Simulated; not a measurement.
# C2H7BrSSi: results and run times by method

C2H7BrSSi (SMILES C[SiH](Br)CS) has 12 atoms, and is taken here as neutral and with spin multiplicity 1. A run at the CCSD(T)/def2-SVP level (131 basis functions) took 37 s, on 2 threads of an AMD EPYC 7R43 (Zen 3).

Neighbour distances include: Si–Br 2.27 Å, C–S 1.84 Å, Si–C 1.87 to 1.89 Å, S–H 1.35 Å. Single points, run with an electronic-structure code. Hardware for each run: 2 threads of an AMD EPYC 7R43 (Zen 3).

| Method | Basis | Energy (hartree) | Correlation energy (hartree) | Wall time | Notes |
| --- | --- | --- | --- | --- | --- |
| MP2 | def2-TZVPP (292 functions) | −3339.74464 | −0.92891 | 15 s | 21 frozen orbitals |
| CCSD(T) | def2-SVP (131 functions) | −3338.99707 | −0.82870 | 37 s | 21 frozen orbitals |

No cost ratio is given, since the runs differ in settings.

Another geometry was used too. Neighbour distances include: Si–Br 2.24 Å, C–S 1.83 Å, Si–C 1.89 to 1.90 Å, S–H 1.33 Å. Single point, run with an electronic-structure code. Settings: def2-SVP (131 functions); no search from other starts. r²SCAN-D4 took 4.2 s on 2 threads of an AMD EPYC 7R43 (Zen 3). Result: energy −3341.63338 hartree, HOMO–LUMO gap 5.70 eV.

The CCSD(T)/def2-SVP run was launched with `dft run input.yaml --threads 2 --pin off --max-ram 5220MiB --events-out events.jsonl --progress --plain --runs-dir runs`.

Times are wall-clock times, each measured once on a host shared with other jobs, which makes it rough. The program was a development build of December 2026, and later builds may differ in speed. Unless noted, its times include a search for a lower state from other starts. Results belong to these settings; their convergence is not shown here.
